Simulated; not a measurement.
# Mg16O15 at 3 levels of theory: results, times and hardware

The system is a supercell of composition Mg16O15 with a charge of +1 per cell. A run at the HSE06 level (31 atoms, 1×1×1 shifted k mesh) finished in 23 s, on one NVIDIA H100 GPU and 2 threads of an AMD EPYC 7R13 (Zen 3), building on an earlier run. Every run below took under a minute.

Cell: 31 atoms, edges of 7.367 Å, angles of 109.5°, 9.93 Å³ per atom. Single points with forces, run with an electronic-structure code. Settings: a 1×1×1 shifted k mesh; spin-polarised; total moment held. Hardware for each run: one NVIDIA H100 GPU and 2 threads of an AMD EPYC 7R13 (Zen 3).

| Method | Basis | Gap (eV) | Largest force (eV/Å) | Net moment (μB) | Wall time | Notes |
| --- | --- | --- | --- | --- | --- | --- |
| PBE | PAW, 550 eV | 1.54 | 0.017 | 1.00 | 2.7 s |  |
| r²SCAN | PAW, 500 eV | 1.87 | 0.126 | 1.00 | 2.9 s |  |
| HSE06 | PAW, 420 eV | 2.47 | 0.188 | 1.00 | 23 s | started from an earlier run; also populations, field gradients and analysis of states |

No ratio to PBE is drawn for r²SCAN or HSE06, since the runs differ in settings.

Times are wall-clock times, each measured once on a host shared with other jobs, which makes it rough. Other jobs may have used the GPU too. The program was a development build of December 2026, and later builds may differ in speed. With spin, its times can include a search for a lower state. Gaps lie between the cell's highest filled and lowest empty level on the k mesh. The 1×1×1 mesh is coarse, and a denser one would cost more. Results belong to these settings; their convergence is not shown here.
